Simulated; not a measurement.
# CH6O2SSi at 8 levels of theory: results, times and hardware

CH6O2SSi (SMILES OC[SiH](O)S) has 11 atoms, and is taken here as neutral and with spin multiplicity 1. A run at the CCSD(T)/def2-TZVPP level (261 basis functions) took 3.2 min, on 4 threads of an Arm Neoverse V2. Every run below took under five minutes.

Neighbour distances include: Si–S 2.15 Å, Si–O 1.64 Å, Si–C 1.88 Å, C–O 1.43 Å. Single points, computed with an electronic-structure code. Each one ran with 4 threads of an Arm Neoverse V2.

| Method | Basis | Energy (hartree) | Correlation energy (hartree) | HOMO–LUMO gap (eV) | Dipole (D) | Wall time | Notes |
| --- | --- | --- | --- | --- | --- | --- | --- |
| PBE-D4 | def2-TZVPP (261 functions) | −879.50275 | – | 5.46 | 0.26 | 2.7 s | also forces |
| r²SCAN-D4 | def2-TZVPP (261 functions) | −879.88324 | – | 6.13 | 0.24 | 5.5 s | also forces |
| B3LYP-D4 | def2-TZVPP (261 functions) | −880.08754 | – | 7.26 | 0.28 | 5.5 s | also forces |
| PBE0-D4 | def2-TZVPP (261 functions) | −879.56916 | – | 7.80 | – | 3.4 s |  |
| ωB97X-V | def2-TZVPP (261 functions) | −879.86339 | – | 12.19 | – | 8.5 s |  |
| B2PLYP | def2-TZVPP (261 functions) | −879.64913 | – | – | – | 6.5 s | 13 frozen orbitals |
| MP2 | def2-QZVPP (491 functions) | −878.79599 | −1.03194 | – | – | 24 s | 13 frozen orbitals |
| CCSD(T) | def2-TZVPP (261 functions) | −878.77164 | −1.03721 | – | – | 3.2 min | 13 frozen orbitals |

On like hardware and at like settings, r²SCAN-D4/def2-TZVPP took about 2.0 times as long as PBE-D4/def2-TZVPP, and B3LYP-D4/def2-TZVPP about 2.0 times. No ratio to PBE-D4/def2-TZVPP is drawn for the other higher levels, since the runs differ in settings.

The CCSD(T)/def2-TZVPP run was launched with `dft run in.yaml --threads 4 --pin off --events-out ev --progress --plain --max-ram 10444MiB`.

Times are wall-clock times, each measured once on a host shared with other jobs, which makes it rough. The program was a development build of December 2026, and later builds may differ in speed. Unless noted, its times include a search for a lower state from other starts. Results belong to these settings; their convergence is not shown here.
